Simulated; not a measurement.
# GeSi2NH3 at 2 levels of theory: results, times and hardware

GeSi2NH3 (SMILES [SiH]#[N+][Si-]=[GeH2]) has 7 atoms, and is taken here as neutral and with spin multiplicity 1. A run at the r²SCAN-D4/def2-SVP level (97 basis functions) took 6.9 s, on 1 thread of an Arm Neoverse N1. Every run below took under ten seconds.

Neighbour distances: Ge–Si 2.39 Å, Si–N 1.60 to 1.73 Å, Ge–H 1.65 Å, Si–H 1.49 Å. Single points, run with an electronic-structure code. Hardware for each run: 1 thread of an Arm Neoverse N1.

| Method | Basis | Energy (hartree) | HOMO–LUMO gap (eV) | Wall time | Notes |
| --- | --- | --- | --- | --- | --- |
| r²SCAN-D4 | def2-SVP (97 functions) | −2711.88388 | 1.72 | 6.9 s | no search from other starts |
| HF | STO-3G (44 functions) | −2678.28059 | – | 0.65 s |  |

No cost ratio is given, since the runs differ in settings.

The r²SCAN-D4/def2-SVP run was launched with `dft run input.yaml --threads 1 --pin off --max-ram 2610MiB --events-out events.jsonl --progress --plain --runs-dir runs`.

Times are wall-clock times, each measured once on a shared host, where other jobs can slow it. The program was a development build of December 2026, and later builds may differ in speed. Unless noted, its times include a search for a lower state from other starts. Results belong to these settings; their convergence is not shown here.
